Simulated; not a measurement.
# LiMgH: results and run times by method

LiMgH has 3 atoms, and is taken here with a charge of +1 and with spin multiplicity 2. A run at the full CI/cc-pVTZ level (78 basis functions) finished in 6.5 s, on 1 thread of an Arm Neoverse V1. Every run below took under a minute.

Neighbour distances: Li–Mg 2.85 Å, Mg–H 1.81 Å, Li–H 1.79 Å. Single points, run with an electronic-structure code.

| Method | Basis | Energy (hartree) | Correlation energy (hartree) | Wall time | Hardware | Notes |
| --- | --- | --- | --- | --- | --- | --- |
| PBE | cc-pVTZ (78 functions) | −207.80208 | – | 2.0 s | 1 thread, Arm Neoverse V1 | unrestricted |
| r²SCAN | cc-pVTZ (78 functions) | −207.92417 | – | 4.0 s | 1 thread, Arm Neoverse V1 | unrestricted |
| HF | cc-pVTZ (78 functions) | −207.43643 | – | 0.36 s | 1 thread, Arm Neoverse V1 | unrestricted |
| B3LYP | cc-pVTZ (78 functions) | −207.98523 | – | 2.6 s | 1 thread, Arm Neoverse V1 | unrestricted |
| PBE0 | cc-pVTZ (78 functions) | −207.82844 | – | 2.1 s | 1 thread, Arm Neoverse V1 | unrestricted |
| ωB97M-V | cc-pVTZ (78 functions) | −207.92801 | – | 9.0 s | 1 thread, Arm Neoverse V1 | unrestricted |
| PBE-QIDH | cc-pVTZ (78 functions) | −207.73097 | – | 2.6 s | 1 thread, Arm Neoverse V1 | 6 frozen orbitals; unrestricted |
| MP2 | aug-cc-pVDZ (59 functions) | −207.45569 | −0.02727 | 0.84 s | 1 thread, Arm Neoverse V1 | 6 frozen orbitals; unrestricted; also forces |
| RPA@PBE | cc-pVTZ (78 functions) | −207.52438 | −0.09766 | 2.5 s | 1 thread, Arm Neoverse V1 | 6 frozen orbitals; unrestricted |
| CCSD(T) | cc-pVTZ (78 functions) | −207.47768 | −0.04123 | 1.9 s | 1 thread, Arm Neoverse V1 | 6 frozen orbitals; unrestricted |
| CCSD(T) | def2-QZVPP (128 functions) | −207.48042 | −0.04206 | 4.5 s | 4 threads, Arm Neoverse N1 | 6 frozen orbitals; unrestricted |
| CCSDT | cc-pVTZ (78 functions) | −207.47785 | −0.04140 | 28 s | 1 thread, Arm Neoverse V1 | 6 frozen orbitals; unrestricted |
| full CI | cc-pVTZ (78 functions) | −207.47781 | – | 6.5 s | 1 thread, Arm Neoverse V1 | 6 frozen orbitals; restricted open-shell |

No ratio to PBE/cc-pVTZ is drawn for the higher levels, because of different hardware or settings or searches for a lower state. CCSDT/cc-pVTZ lies 0.17 millihartree below CCSD(T)/cc-pVTZ.

The full CI/cc-pVTZ run was launched with `dft run in.yaml --threads 1 --pin off --events-out ev --progress --plain --max-ram 2393MiB`.

Times are wall-clock times, each measured once on a shared host, where other jobs can slow it. The program was a development build of December 2026, and later builds may differ in speed. Unless noted, its times include a search for a lower state from other starts. Results belong to these settings; their convergence is not shown here.
